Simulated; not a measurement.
# How long does r²SCAN take for Hf5H2?

The system is a crystal of composition Hf5H2. A run at the r²SCAN level (7 atoms, 12×12×4 k mesh) needed 40 s, on 1 thread of an Intel Xeon 6975P-C (Granite Rapids). Every run below took under a minute.

Cell: 7 atoms, space group P-3m1, edges of 3.233, 3.233 and 13.167 Å, angles of 90°, 90° and 120°, 17.03 Å³ per atom. Single points with forces and stress, run with an electronic-structure code. Settings: no spin polarisation. Each one ran with 1 thread of an Intel Xeon 6975P-C (Granite Rapids).

| Method | Basis | k mesh | Gap (eV) | Pressure (GPa) | Largest force (eV/Å) | Wall time |
| --- | --- | --- | --- | --- | --- | --- |
| PBE | PAW, 420 eV | 6×6×2 | none | 0.1 | 0.047 | 6.2 s |
| r²SCAN | PAW, 500 eV | 12×12×4 | none | −1.2 | 0.043 | 40 s |

No ratio is drawn from the two times, since the runs differ in settings.

The r²SCAN run was launched with `dft run input.yaml --threads 1 --pin off --max-ram 2560MiB --backend cpu --events-out ev --progress --plain --runs-dir out`.

Each time is the wall time of a single run on a shared host, where other jobs can slow it. The program was a development build of December 2026, and later builds may differ in speed. Results belong to these settings; their convergence is not shown here.
